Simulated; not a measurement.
# Ge2Se at 6 levels of theory: results, times and hardware

Ge2Se has 3 atoms, and is taken here as neutral and with spin multiplicity 1. A run at the CCSD(T)/def2-TZVPP level (144 basis functions) needed 12 s, on 4 threads of an Arm Neoverse V1, building on an earlier run. Every run below took under a minute.

Neighbour distances: Ge–Se 2.16 Å, Ge–Ge 2.33 Å. Single points, computed with an electronic-structure code. Settings: no search from other starts; started from an earlier run. Hardware for each run: 4 threads of an Arm Neoverse V1.
- PBE-D4 (def2-TZVP, 144 functions; also forces): 6.0 s; energy −6554.56786 hartree, dipole 1.91 D
- B97M-V (def2-TZVP, 144 functions): 23 s; energy −6554.31267 hartree
- r²SCAN-D4 (def2-TZVP, 144 functions): 12 s; energy −6555.50847 hartree
- B3LYP-D4 (def2-TZVP, 144 functions): 4.4 s; energy −6555.67482 hartree, HOMO–LUMO gap 0.79 eV
- PBE0-D4 (def2-TZVP, 144 functions): 8.5 s; energy −6554.73387 hartree, HOMO–LUMO gap 1.14 eV
- CCSD(T) (def2-TZVPP, 144 functions; 27 frozen orbitals): 12 s; energy −6551.30116 hartree, correlation energy −0.75289 hartree

No ratio to PBE-D4/def2-TZVP is drawn for the higher levels, since the runs differ in settings.

The CCSD(T)/def2-TZVPP run was launched with `dft run in.yaml --threads 4 --pin off --events-out ev --progress --plain --max-ram 3916MiB`.

Times are wall-clock times, each measured once on a host shared with other jobs, which makes it rough. The program was a development build of December 2026, and later builds may differ in speed. Results belong to these settings; their convergence is not shown here.
